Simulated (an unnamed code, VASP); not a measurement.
What r²SCAN cost for YCuCl4

The system is a crystal of composition YCuCl4. A relaxation of cell and atoms at the r²SCAN+rVV10 level (6 atoms, 6×6×4 k mesh) finished in 64 min in VASP, with 1 MPI rank on an AMD EPYC (Zen 5).

Starting cell: 6 atoms, space group P4/mmm, edges of 4.497, 4.497 and 6.373 Å, angles of 90°, 21.47 Å³ per atom. Relaxation of cell and atoms, computed with VASP 6.6.1. Settings: plane waves to 660 eV with PAW (Cl, Cu, Y_sv); a 6×6×4 k mesh; no spin polarisation. r²SCAN+rVV10 took 64 min with 1 MPI rank on an AMD EPYC (Zen 5). Result: relaxed volume 22.03 Å³/atom, gap 1.20 eV.

The time of r²SCAN+rVV10 includes a first relaxation with PBE, which took 11 min.

Starting cell: 6 atoms, space group P4/mmm, edges of 4.846, 4.846 and 6.973 Å, angles of 90°, 27.29 Å³ per atom. Relaxation of cell and atoms, run with the unnamed code. Settings: plane waves to 420 eV with PAW; a 4×4×4 k mesh; no spin polarisation; PBEsol. Result: relaxed volume 21.47 Å³/atom, gap 0.81 eV.

Each step of the r²SCAN+rVV10 run was launched with:
    mpirun -np 1 vasp_std > vasp.out

Times are wall-clock times, each measured once on a host shared with other jobs, which makes it rough. The unnamed code was a development build of December 2026. Gaps are read on the k mesh, which can miss the band edges. Results belong to these settings; their convergence is not shown here.
